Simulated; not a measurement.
# The cost of calculations on Ba2O

Ba2O has 3 atoms, and is taken here with a charge of +1 and with spin multiplicity 4, which need not be its ground state. A run at the CCSD(T)/def2-TZVPP level (111 basis functions) took 10 s, on 4 threads of an Arm Neoverse V1, building on an earlier run. Every run below took under a minute.

Neighbour distances: Ba–Ba 5.01 Å, Ba–O 2.50 Å. Single points, run with an electronic-structure code. Settings: unrestricted; no search from other starts; core potential; started from an earlier run. Each one ran with 4 threads of an Arm Neoverse V1.

| Method | Basis | Energy (hartree) | Correlation energy (hartree) | Wall time | Notes |
| --- | --- | --- | --- | --- | --- |
| LDA | def2-TZVP (111 functions) | −125.32005 | – | 2.5 s |  |
| PBE-D4 | def2-TZVP (111 functions) | −125.97941 | – | 7.5 s |  |
| r²SCAN-D4 | def2-TZVP (111 functions) | −126.00350 | – | 21 s |  |
| CAM-B3LYP-D4 | def2-TZVP (111 functions) | −125.93219 | – | 32 s |  |
| r²SCAN0-D4 | def2-TZVP (111 functions) | −125.94261 | – | 39 s |  |
| ωB97X-V | def2-TZVP (111 functions) | −125.95653 | – | 53 s |  |
| MP2 | def2-TZVP (111 functions) | −125.48449 | −0.48257 | 2.5 s | 1 frozen orbital |
| RPA@PBE | def2-TZVP (111 functions) | −125.78874 | −0.81392 | 22 s | 1 frozen orbital |
| CCSD(T) | def2-TZVPP (111 functions) | −125.53734 | −0.53541 | 10 s | 1 frozen orbital |

No ratio to PBE-D4/def2-TZVP is drawn for the higher levels, because of different settings or a start from an earlier run.

The CCSD(T)/def2-TZVPP run was launched with `dft run in.yaml --threads 4 --pin off --events-out ev --progress --plain --max-ram 3916MiB`.

Times are wall-clock times, each measured once on a host shared with other jobs, which makes it rough. The program was a development build of December 2026, and later builds may differ in speed. The results hold for the settings shown, and need not be converged.
